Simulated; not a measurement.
How long does CCSD(T) take for C5H7FO2?

C5H7FO2 (SMILES CC(=O)C1OC1CF) has 15 atoms, and is taken here as neutral and with spin multiplicity 1. A run at the CCSD(T)/def2-SVP level (147 basis functions) took 2.4 min, on 2 threads of an Arm Neoverse N1. Every run below took under five minutes.

Neighbour distances: C–F 1.37 Å, C–O 1.21 to 1.42 Å, C–C 1.47 to 1.50 Å, C–H 1.10 Å. Single points, run with an electronic-structure code. Each one ran with 2 threads of an Arm Neoverse N1.

Method   Basis                       Energy (hartree)  Correlation energy (hartree)  HOMO–LUMO gap (eV)  Dipole (D)  Wall time  Notes
PBE0     def2-SVPD (225 functions)   −444.20160        –                             6.58                2.80        20 s       also forces
MP2      def2-TZVPP (346 functions)  −444.23608        −1.52707                      –                   –           29 s       8 frozen orbitals
CCSD(T)  def2-SVP (147 functions)    −443.49347        −1.30882                      –                   –           2.4 min    8 frozen orbitals

No ratio to PBE0/def2-SVPD is drawn for MP2/def2-TZVPP or CCSD(T)/def2-SVP, since the runs differ in settings.

Another geometry was used too. Neighbour distances: C–F 1.37 Å, C–O 1.20 to 1.40 Å, C–C 1.48 to 1.51 Å, C–H 1.09 to 1.10 Å. Single point, computed with an electronic-structure code. Settings: def2-SVP (147 functions); no search from other starts. r²SCAN-D4 took 6.6 s on 2 threads of an Arm Neoverse N1. Result: energy −444.41373 hartree, HOMO–LUMO gap 4.34 eV.

The CCSD(T)/def2-SVP run was launched with:
    dft run input.yaml --threads 2 --pin off --max-ram 5220MiB --events-out events.jsonl --progress --plain --runs-dir runs

Times are wall-clock times, each measured once on a host shared with other jobs, which makes it rough. The times of the program are those of a development build of December 2026. Unless noted, its times include a search for a lower state from other starts. Results belong to these settings; their convergence is not shown here.
